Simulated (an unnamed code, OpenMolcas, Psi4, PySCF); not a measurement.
C3H2F at 13 levels of theory: results, times and hardware

C3H2F (SMILES Fc1c[cH+]1) has 6 atoms, and is taken here with a charge of +1 and with spin multiplicity 1. A run at the CCSD(T)/def2-TZVPP level (152 basis functions) needed 8.0 s in the unnamed code, on 2 threads of an Arm Neoverse V1.

Neighbour distances: C–F 1.25 Å, C–C 1.38 Å, C–H 1.08 Å. Single points, computed with OpenMolcas 26.06. Each one ran with 1 thread of an Arm Neoverse V2.

Method   Basis                     Energy (hartree)  Correlation energy (hartree)  HOMO–LUMO gap (eV)  Notes
HF       def2-SVP (66 functions)   −213.66220        –                             16.84               also forces
B3LYP    6-31G* (64 functions)     −214.95083        –                             8.43                Cartesian functions; also forces
PBE0     def2-SVP (66 functions)   −214.55845        –                             8.89                also forces
B2PLYP   def2-SVP (66 functions)   −214.59259        –                             –                   4 frozen orbitals
MP2      def2-SVPD (99 functions)  −214.22394        −0.55091                      –                   4 frozen orbitals
CCSD(T)  ANO-S-VDZ (40 functions)  −214.10473        −0.37434                      –                   4 frozen orbitals; RICD fitting

Another geometry was used too. Neighbour distances: C–F 1.25 Å, C–C 1.36 to 1.37 Å, C–H 1.08 Å. Single points, computed with the unnamed code. Settings: def2-TZVPP (152 functions). Hardware for each run: 2 threads of an Arm Neoverse V1.

Method     Energy (hartree)  Correlation energy (hartree)  Wall time  Notes
PBE-D4     −214.80246        –                             1.3 s
r²SCAN-D4  −214.93120        –                             2.7 s
B3LYP-D4   −215.04513        –                             2.8 s
CCSD(T)    −214.63173        −0.70664                      8.0 s      4 frozen orbitals

With matching settings and hardware, r²SCAN-D4 took about 2.1 times as long as PBE-D4, B3LYP-D4 about 2.2 times and CCSD(T) about 6.3 times.

Neighbour distances: C–F 1.25 Å, C–C 1.38 Å, C–H 1.08 Å. Single points, run with Psi4 1.11.

Method         Basis                        Energy (hartree)  Correlation energy (hartree)  HOMO–LUMO gap (eV)  Hardware                                       Notes
r²SCAN         aug-cc-pVDZ (110 functions)  −214.86306        –                             6.68                1 thread, Intel Xeon 6975P-C (Granite Rapids)
HF             def2-SVP (66 functions)      −213.66220        –                             16.84               1 thread, Intel Xeon 6975P-C (Granite Rapids)  also forces
N12-SX-D3(BJ)  pcseg-2 (148 functions)      −214.95993        –                             8.12                1 thread, Intel Xeon at 2.6 GHz (Ice Lake)     density fitting
B2PLYP         def2-SVP (66 functions)      −214.59258        –                             –                   1 thread, Intel Xeon 6975P-C (Granite Rapids)  4 frozen orbitals; density fitting for correlation
MP2            2ZaPa-NR (84 functions)      −214.53957        −0.54111                      –                   1 thread, Intel Xeon 6975P-C (Granite Rapids)  4 frozen orbitals; unrestricted; DKH3; density fitting; density fitting for correlation
MP3            def2-SVPD (107 functions)    −214.25654        −0.57025                      –                   1 thread, Intel Xeon 6975P-C (Granite Rapids)  4 frozen orbitals; density fitting; density fitting for correlation; Cartesian functions

No ratio to r²SCAN/aug-cc-pVDZ is drawn for the higher levels, since the runs differ in hardware or settings.

Neighbour distances: C–F 1.25 Å, C–C 1.38 Å, C–H 1.08 Å. NMR calculations, computed with PySCF 2.14.0 (with in-house routines). Settings: density fitting. Hardware for each run: 1 thread of an Intel Xeon Platinum 8488C (Sapphire Rapids).

Method  Basis                     Mean C shielding (ppm)  Mean H shielding (ppm)  HOMO–LUMO gap (eV)  Notes
BP86    3-21G (40 functions)      51.6                    23.21                   6.15                also field gradients
PBE0    pcSseg-2 (172 functions)  6.6                     21.99                   8.86

The CCSD(T)/def2-TZVPP run was launched with:
    dft run in.yaml --threads 2 --pin off --events-out ev --progress --plain --max-ram 4352MiB

Times are wall-clock times, each measured once on a shared host, where other jobs can slow it. The times of the unnamed code are those of a development build of December 2026. Unless noted, its times include a search for a lower state from other starts. Results belong to these settings; their convergence is not shown here.
